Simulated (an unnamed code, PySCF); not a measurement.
Timings for C5H9O: CCSD(T) and more

C5H9O (SMILES CC(C)CC#[O+]) has 15 atoms, and is taken here with a charge of +1 and with spin multiplicity 1. A run at the CCSD(T)/def2-SVP level (129 basis functions) took 21 s in the unnamed code, on 2 threads of an Intel Xeon.

Neighbour distances: C–O 1.12 Å, C–C 1.37 to 1.60 Å, C–H 1.09 to 1.10 Å. NMR calculations, run with PySCF 2.14.0 (with in-house routines). Settings: density fitting. Hardware for each run: 1 thread of an Intel Xeon Platinum 8175M (Skylake).

Method  Basis                     Mean C shielding (ppm)  Mean H shielding (ppm)  HOMO–LUMO gap (eV)  Notes
OPBE    pcSseg-1 (147 functions)  130.2                   29.15                   4.62                also field gradients and a triplet excitation
PBE0    6-31G* (102 functions)    144.2                   29.97                   7.06

Another geometry was used too. Neighbour distances: C–O 1.12 Å, C–C 1.43 to 1.58 Å, C–H 1.10 to 1.11 Å. Single points, computed with the unnamed code. Each one ran with 2 threads of an Intel Xeon.

Method   Basis                       Energy (hartree)  Correlation energy (hartree)  Wall time  Notes
MP2      def2-TZVPP (312 functions)  −270.33849        −1.05523                      18 s       6 frozen orbitals
CCSD(T)  def2-SVP (129 functions)    −269.92960        −0.95516                      21 s       6 frozen orbitals

No cost ratio is given, since the runs differ in settings.

Neighbour distances: C–O 1.12 Å, C–C 1.37 to 1.60 Å, C–H 1.09 to 1.10 Å. Single point, run with the unnamed code. Settings: def2-SVP (129 functions); no search from other starts. r²SCAN-D4 took 4.5 s on 2 threads of an Intel Xeon. Result: energy −270.51720 hartree.

The CCSD(T)/def2-SVP run was launched with:
    dft run input.yaml --threads 2 --pin off --max-ram 4350MiB --events-out events.jsonl --progress --plain --runs-dir runs

Each time is the wall time of a single run on a shared host, where other jobs can slow it. The unnamed code was a development build of December 2026, and later builds may differ in speed. Unless noted, its times include a search for a lower state from other starts. Results belong to these settings; their convergence is not shown here.
